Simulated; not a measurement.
# How long does CCSD(T) take for C2H5AlO2?

C2H5AlO2 (SMILES C1O[CH2][AlH][O]1) has 10 atoms, and is taken here as neutral and with spin multiplicity 1. A run at the CCSD(T)/def2-TZVPP level (236 basis functions) took 1.8 min, on 4 threads of an Arm Neoverse V1. Every run below took under five minutes.

Neighbour distances include: Al–O 1.71 Å, Al–C 1.97 Å, C–O 1.40 to 1.44 Å, Al–H 1.57 Å. Single points, computed with an electronic-structure code. Each run used 4 threads of an Arm Neoverse V1.

| Method | Basis | Energy (hartree) | Correlation energy (hartree) | HOMO–LUMO gap (eV) | Dipole (D) | Wall time | Notes |
| --- | --- | --- | --- | --- | --- | --- | --- |
| PBE-D4 | def2-TZVPP (236 functions) | −471.81831 | – | 3.98 | 1.52 | 2.4 s | also forces |
| r²SCAN-D4 | def2-TZVPP (236 functions) | −472.06647 | – | 4.59 | 1.60 | 4.3 s | also forces |
| B3LYP-D4 | def2-TZVPP (236 functions) | −472.25055 | – | 5.73 | 1.71 | 4.1 s | also forces |
| PBE0-D4 | def2-TZVPP (236 functions) | −471.84759 | – | 6.18 | – | 2.5 s |  |
| ωB97X-V | def2-TZVPP (236 functions) | −472.10132 | – | 10.45 | – | 7.0 s |  |
| B2PLYP | def2-TZVPP (236 functions) | −471.92829 | – | – | – | 4.9 s | 9 frozen orbitals |
| MP2 | def2-QZVPP (448 functions) | −471.36757 | −0.94535 | – | – | 19 s | 9 frozen orbitals |
| CCSD(T) | def2-TZVPP (236 functions) | −471.34810 | −0.94390 | – | – | 1.8 min | 9 frozen orbitals |

With matching settings and hardware, r²SCAN-D4/def2-TZVPP took about 1.8 times as long as PBE-D4/def2-TZVPP, and B3LYP-D4/def2-TZVPP about 1.7 times. No ratio to PBE-D4/def2-TZVPP is drawn for the other higher levels, since the runs differ in settings.

The CCSD(T)/def2-TZVPP run was launched with `dft run in.yaml --threads 4 --pin off --events-out ev --progress --plain --max-ram 10444MiB`.

Each time is the wall time of a single run on a host shared with other jobs, which makes it rough. The program was a development build of December 2026, and later builds may differ in speed. Unless noted, its times include a search for a lower state from other starts. Results belong to these settings; their convergence is not shown here.
